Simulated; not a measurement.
# CaBe13 at 2 levels of theory: results, times and hardware

The system is a periodic cell of composition CaBe13. A relaxation of cell and atoms at the r²SCAN level (28 atoms, 6×6×6 k mesh) took 71 s, on 1 thread of an Intel Xeon 6975P-C (Granite Rapids). Every run below took under five minutes.

Starting cell: 28 atoms, space group Fm-3c, edges of 7.259 Å, angles of 60°, 9.66 Å³ per atom. Relaxations of cell and atoms, computed with an electronic-structure code. Settings: a 6×6×6 k mesh; no spin polarisation.
- PBE (plane waves to 420 eV with PAW): 85 s on 1 thread of an Intel Xeon Platinum 8259CL (Cascade Lake); relaxed volume 9.57 Å³/atom, no gap
- r²SCAN (plane waves to 500 eV with PAW): 71 s on 1 thread of an Intel Xeon 6975P-C (Granite Rapids); relaxed volume 9.61 Å³/atom, no gap

No ratio is drawn from the two times, since the runs differ in hardware and settings.

The r²SCAN run was launched with `dft run input.yaml --threads 1 --pin off --max-ram 2560MiB --backend cpu --events-out ev --progress --plain --runs-dir out`.

Times are wall-clock times, each measured once on a shared host, where other jobs can slow it. The program was a development build of December 2026, and later builds may differ in speed. The results hold for the settings shown, and need not be converged.
